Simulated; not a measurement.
# Timings for C3H12B2OSi: r²SCAN, CCSD(T) and more

C3H12B2OSi (SMILES BC(BC[SiH3])OC) has 19 atoms, and is taken here as neutral and with spin multiplicity 1. A run at the CCSD(T)/def2-SVP level (162 basis functions) finished in 45 s, on 4 threads of an Arm Neoverse V2.

Neighbour distances include: Si–C 1.90 Å, C–O 1.40 to 1.42 Å, B–C 1.54 to 1.58 Å, Si–H 1.49 Å. Single points, computed with an electronic-structure code. Hardware for each run: 4 threads of an Arm Neoverse V2.

| Method | Basis | Energy (hartree) | Correlation energy (hartree) | Wall time | Notes |
| --- | --- | --- | --- | --- | --- |
| MP2 | def2-TZVPP (396 functions) | −534.90446 | −1.08785 | 11 s | 11 frozen orbitals |
| CCSD(T) | def2-SVP (162 functions) | −534.43923 | −0.99836 | 45 s | 11 frozen orbitals |

No ratio is drawn from the two times, since the runs differ in settings.

Another geometry was used too. Neighbour distances include: Si–C 1.92 Å, C–O 1.40 to 1.44 Å, B–C 1.54 to 1.60 Å, Si–H 1.46 to 1.47 Å. Single point, run with an electronic-structure code. Settings: def2-SVP (162 functions); no search from other starts. r²SCAN-D4 took 2.0 s on 4 threads of an Arm Neoverse V2. Result: energy −535.45112 hartree.

The CCSD(T)/def2-SVP run was launched with `dft run input.yaml --threads 4 --pin off --max-ram 7830MiB --events-out events.jsonl --progress --plain --runs-dir runs`.

Times are wall-clock times, each measured once on a shared host, where other jobs can slow it. The program was a development build of December 2026, and later builds may differ in speed. Unless noted, its times include a search for a lower state from other starts. Results belong to these settings; their convergence is not shown here.
